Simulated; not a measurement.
The cost of calculations on C8H20GeO4

C8H20GeO4 has 33 atoms, and is taken here as neutral and with spin multiplicity 1. A run at the CCSD(T)/def2-SVP level (279 basis functions) took 17 s, on one NVIDIA H100 GPU and 4 threads of an AMD EPYC 7R13 (Zen 3). Every run below took under a minute.

Neighbour distances: Ge–O 1.75 to 1.76 Å, C–O 1.42 Å, C–C 1.51 Å, C–H 1.10 to 1.11 Å. Single points, computed with an electronic-structure code. Each run used one NVIDIA H100 GPU and 4 threads of an AMD EPYC 7R13 (Zen 3).

Method     Basis                     Energy (hartree)  Dipole (D)  Wall time  Notes
LDA        def2-TZVPP                −2686.83458       0.10        5.0 s      also forces
PBE-D4     def2-TZVPP                −2694.07156       0.09        5.2 s      also forces
B97M-V     def2-TZVPP                −2694.66147       0.10        8.0 s      also forces
r²SCAN-D4  def2-TZVPP                −2694.78561       0.11        6.8 s      also forces
B3LYP-D4   def2-TZVPP                −2695.23580       0.10        7.0 s      also forces
PBE0-D4    def2-TZVPP                −2694.17798       0.11        6.0 s      also forces
ωB97M-V    def2-TZVPP                −2694.74911       0.11        8.2 s      also forces
B2PLYP     def2-TZVPP                −2694.26573       –           6.4 s
MP2        def2-TZVPP                −2692.34293       –           6.9 s
CCSD(T)    def2-SVP (279 functions)  −2691.05568       –           17 s

No ratio to PBE-D4/def2-TZVPP is drawn for the higher levels, because of different settings or a GPU on a shared host.

Times are wall-clock times, each measured once on a shared host, where other jobs can slow it. Other jobs may have used the GPU too. The program was a development build of December 2026, and later builds may differ in speed. Unless noted, its times include a search for a lower state from other starts. The results hold for the settings shown, and need not be converged.
